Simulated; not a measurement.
# The cost of calculations on As2S2

As2S2 has 4 atoms, and is taken here as neutral and with spin multiplicity 1. A run at the CCSD(T)/def2-TZVPP level (180 basis functions) needed 90 s, on 4 threads of an Arm Neoverse N1, building on an earlier run. Every run below took under five minutes.

Neighbour distances: As–As 2.32 Å, As–S 2.25 Å, S–S 2.09 Å. Single points, run with an electronic-structure code. Settings: no search from other starts; started from an earlier run. Hardware for each run: 4 threads of an Arm Neoverse N1.

| Method | Basis | Energy (hartree) | Correlation energy (hartree) | HOMO–LUMO gap (eV) | Dipole (D) | Wall time | Notes |
| --- | --- | --- | --- | --- | --- | --- | --- |
| PBE-D4 | def2-TZVP (170 functions) | −5267.23291 | – | 2.49 | 0.62 | 3.1 s | also forces |
| B97M-V | def2-TZVP (170 functions) | −5267.17968 | – | 2.68 | – | 10 s |  |
| r²SCAN-D4 | def2-TZVP (170 functions) | −5268.15106 | – | 2.69 | – | 6.5 s |  |
| PBE0-D4 | def2-TZVP (170 functions) | −5267.40608 | – | 3.93 | – | 4.8 s |  |
| ωB97M-V | def2-TZVP (170 functions) | −5267.92492 | – | 7.52 | – | 14 s |  |
| CCSD(T) | def2-TZVPP (180 functions) | −5264.43859 | −0.92413 | – | – | 90 s | 28 frozen orbitals |

No ratio to PBE-D4/def2-TZVP is drawn for the higher levels, since the runs differ in settings.

The CCSD(T)/def2-TZVPP run was launched with `dft run in.yaml --threads 4 --pin off --events-out ev --progress --plain --max-ram 4787MiB`.

Each time is the wall time of a single run on a shared host, where other jobs can slow it. The times of the program are those of a development build of December 2026. The results hold for the settings shown, and need not be converged.
